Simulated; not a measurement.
# The cost of calculations on SrGaGe

The system is a crystal of composition SrGaGe. A relaxation of cell and atoms at the r²SCAN level (3 atoms, 12×12×10 k mesh) took 2.9 min, on 1 thread of an Intel Xeon Platinum 8259CL (Cascade Lake). Every run below took under five minutes.

Starting cell: 3 atoms, space group P-6m2, edges of 4.269, 4.269 and 4.712 Å, angles of 90°, 90° and 120°, 24.79 Å³ per atom. Relaxations of cell and atoms, run with an electronic-structure code. Settings: a 12×12×10 k mesh; no spin polarisation.

| Method | Basis | Relaxed volume (Å³/atom) | Gap (eV) | Wall time | Hardware |
| --- | --- | --- | --- | --- | --- |
| PBE | PAW, 420 eV | 25.43 | none | 2.2 min | 1 thread, Arm Neoverse V1 |
| r²SCAN | PAW, 500 eV | 24.75 | none | 2.9 min | 1 thread, Intel Xeon Platinum 8259CL (Cascade Lake) |

No cost ratio is given, since the runs differ in hardware and settings.

The r²SCAN run was launched with `dft run input.yaml --threads 1 --pin off --max-ram 3072MiB --backend cpu --events-out ev --progress --plain --runs-dir out`.

Each time is the wall time of a single run on a host shared with other jobs, which makes it rough. The times of the program are those of a development build of December 2026. Results belong to these settings; their convergence is not shown here.
